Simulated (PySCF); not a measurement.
The cost of calculations on CH8B2O

CH8B2O has 12 atoms, and is taken here as neutral and with spin multiplicity 1. An NMR calculation at the PBE0/pcSseg-1 level (108 basis functions) finished in 5.2 s in PySCF, on 1 thread of an Arm Neoverse V2. Every run below took under ten seconds.

Neighbour distances include: B–O 1.61 Å, B–C 1.56 to 1.59 Å, B–B 1.87 Å, O–H 0.97 to 0.98 Å. NMR calculation, computed with PySCF 2.14.0 (with in-house routines). Settings: pcSseg-1 (108 functions); density fitting. PBE0 took 5.2 s on 1 thread of an Arm Neoverse V2. Result: mean C shielding 195.9 ppm, mean H shielding 29.61 ppm, HOMO–LUMO gap 6.85 eV.

The geometry is the same as above. Single point, computed with PySCF 2.14.0 (with in-house routines). Settings: ma-def2-TZVP (188 functions); density fitting. ωB97X-D3(BJ) took 6.9 s on 1 thread of an Arm Neoverse V2. Result: energy −167.97404 hartree, HOMO–LUMO gap 9.85 eV, dipole 4.63 D.

Each time is the wall time of a single run on a shared host, where other jobs can slow it. Results belong to these settings; their convergence is not shown here.
